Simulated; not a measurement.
The cost of calculations on C2H7AlClN

C2H7AlClN (SMILES [CH3][Al]([NH2])[CH2]Cl) has 12 atoms, and is taken here as neutral and with spin multiplicity 1. A run at the r²SCAN-D4/def2-SVP level (113 basis functions) finished in 3.9 s, on 2 threads of an AMD EPYC (Zen 3). Every run below took under ten seconds.

Neighbour distances include: C–Cl 1.80 Å, Al–N 1.78 Å, Al–C 2.00 to 2.03 Å, N–H 1.01 Å. Single points, computed with an electronic-structure code. Each one ran with 2 threads of an AMD EPYC (Zen 3).

Method     Basis                     Energy (hartree)  HOMO–LUMO gap (eV)  Wall time  Notes
r²SCAN-D4  def2-SVP (113 functions)  −837.37293        4.26                3.9 s      no search from other starts
HF         STO-3G (40 functions)     −826.27008        –                   0.55 s

No cost ratio is given, since the runs differ in settings.

The r²SCAN-D4/def2-SVP run was launched with:
    dft run input.yaml --threads 2 --pin off --max-ram 5220MiB --events-out events.jsonl --progress --plain --runs-dir runs

Each time is the wall time of a single run on a host shared with other jobs, which makes it rough. The times of the program are those of a development build of December 2026. Unless noted, its times include a search for a lower state from other starts. Results belong to these settings; their convergence is not shown here.
